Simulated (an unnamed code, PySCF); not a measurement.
# What CCSD(T) cost for C6H6OS

C6H6OS (SMILES Cc1ccc(C=O)s1) has 14 atoms, and is taken here as neutral and with spin multiplicity 1. A run at the CCSD(T)/def2-SVP level (146 basis functions) finished in 38 s in the unnamed code, on 4 threads of an Arm Neoverse V1.

Neighbour distances: C–S 1.72 to 1.74 Å, C–O 1.21 Å, C–C 1.37 to 1.49 Å, C–H 1.08 to 1.11 Å. NMR calculations, run with PySCF 2.14.0 (with in-house routines). Settings: density fitting. Hardware for each run: 1 thread of an Arm Neoverse V1.

| Method | Basis | Mean C shielding (ppm) | Mean H shielding (ppm) | HOMO–LUMO gap (eV) | Notes |
| --- | --- | --- | --- | --- | --- |
| PBE | IGLO-II (225 functions) | 55.2 | 26.70 | 3.07 |  |
| PBE0 | pcSseg-1 (173 functions) | 54.7 | 26.28 | 5.21 | also field gradients and fields on a grid |

Another geometry was used too. Neighbour distances: C–S 1.74 to 1.75 Å, C–O 1.22 Å, C–C 1.39 to 1.50 Å, C–H 1.10 to 1.13 Å. Single points, computed with the unnamed code. Hardware for each run: 4 threads of an Arm Neoverse V1.

| Method | Basis | Energy (hartree) | Correlation energy (hartree) | Wall time | Notes |
| --- | --- | --- | --- | --- | --- |
| MP2 | def2-TZVPP (343 functions) | −704.56568 | −1.36671 | 12 s | 12 frozen orbitals |
| CCSD(T) | def2-SVP (146 functions) | −703.91843 | −1.20364 | 38 s | 12 frozen orbitals |

No ratio is drawn from the two times, since the runs differ in settings.

Neighbour distances: C–S 1.72 to 1.74 Å, C–O 1.21 Å, C–C 1.37 to 1.49 Å, C–H 1.08 to 1.11 Å. Single point, run with the unnamed code. Settings: def2-SVP (146 functions); no search from other starts. r²SCAN-D4 took 2.3 s on 4 threads of an Arm Neoverse V1. Result: energy −705.10745 hartree.

The CCSD(T)/def2-SVP run was launched with `dft run input.yaml --threads 4 --pin off --max-ram 7830MiB --events-out events.jsonl --progress --plain --runs-dir runs`.

Each time is the wall time of a single run on a shared host, where other jobs can slow it. The unnamed code was a development build of December 2026, and later builds may differ in speed. Unless noted, its times include a search for a lower state from other starts. The results hold for the settings shown, and need not be converged.
